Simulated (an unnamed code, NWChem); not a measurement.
# The cost of calculations on Si2H3SClF2

Si2H3SClF2 (SMILES F[SiH](F)S[SiH2]Cl) has 9 atoms, and is taken here as neutral and with spin multiplicity 1. A run at the CCSD(T)/def2-TZVPP level (272 basis functions) took 4.2 min in the unnamed code, on 4 threads of an Arm Neoverse V2.

Neighbour distances: Si–Cl 2.05 Å, Si–S 2.11 to 2.13 Å, Si–F 1.58 Å, Si–H 1.47 to 1.48 Å. Single points, computed with the unnamed code. Hardware for each run: 4 threads of an Arm Neoverse V2.

| Method | Basis | Energy (hartree) | Correlation energy (hartree) | HOMO–LUMO gap (eV) | Dipole (D) | Wall time | Notes |
| --- | --- | --- | --- | --- | --- | --- | --- |
| PBE-D4 | def2-TZVPP (272 functions) | −1638.40961 | – | 5.97 | 1.26 | 2.8 s | also forces |
| r²SCAN-D4 | def2-TZVPP (272 functions) | −1639.06917 | – | 6.62 | 1.31 | 6.0 s | also forces |
| B3LYP-D4 | def2-TZVPP (272 functions) | −1639.34050 | – | 7.64 | 1.37 | 6.5 s | also forces |
| PBE0-D4 | def2-TZVPP (272 functions) | −1638.53729 | – | 8.10 | – | 4.1 s |  |
| ωB97X-V | def2-TZVPP (272 functions) | −1638.96646 | – | 12.55 | – | 9.5 s |  |
| B2PLYP | def2-TZVPP (272 functions) | −1638.65470 | – | – | – | 6.5 s | 22 frozen orbitals |
| MP2 | def2-QZVPP (484 functions) | −1637.17000 | −1.20046 | – | – | 23 s | 22 frozen orbitals |
| CCSD(T) | def2-TZVPP (272 functions) | −1637.10511 | −1.18784 | – | – | 4.2 min | 22 frozen orbitals |

At the same numerical settings on the same kind of machine, r²SCAN-D4/def2-TZVPP took about 2.1 times as long as PBE-D4/def2-TZVPP, and B3LYP-D4/def2-TZVPP about 2.3 times. No ratio to PBE-D4/def2-TZVPP is drawn for the other higher levels, since the runs differ in settings.

Another geometry was used too. Neighbour distances: Si–Cl 2.04 Å, Si–S 2.11 to 2.14 Å, Si–F 1.58 Å, Si–H 1.47 to 1.48 Å. Single points with forces, run with NWChem 7.3.0.

| Method | Basis | Energy (hartree) | HOMO–LUMO gap (eV) | Dipole (D) |
| --- | --- | --- | --- | --- |
| SVWN5 | 6-31+G* | −1632.58357 | – | – |
| HF | def2-SVP (115 functions) | −1635.13840 | 15.02 | 1.19 |
| PBE0 | def2-SVP (115 functions) | −1637.75616 | 8.41 | 0.96 |

No ratio to SVWN5/6-31+G* is drawn for PBE0/def2-SVP, since the runs differ in hardware and settings.

The CCSD(T)/def2-TZVPP run was launched with `dft run in.yaml --threads 4 --pin off --events-out ev --progress --plain --max-ram 10444MiB`.

Times are wall-clock times, each measured once on a host shared with other jobs, which makes it rough. The unnamed code was a development build of December 2026, and later builds may differ in speed. Unless noted, its times include a search for a lower state from other starts. The results hold for the settings shown, and need not be converged.
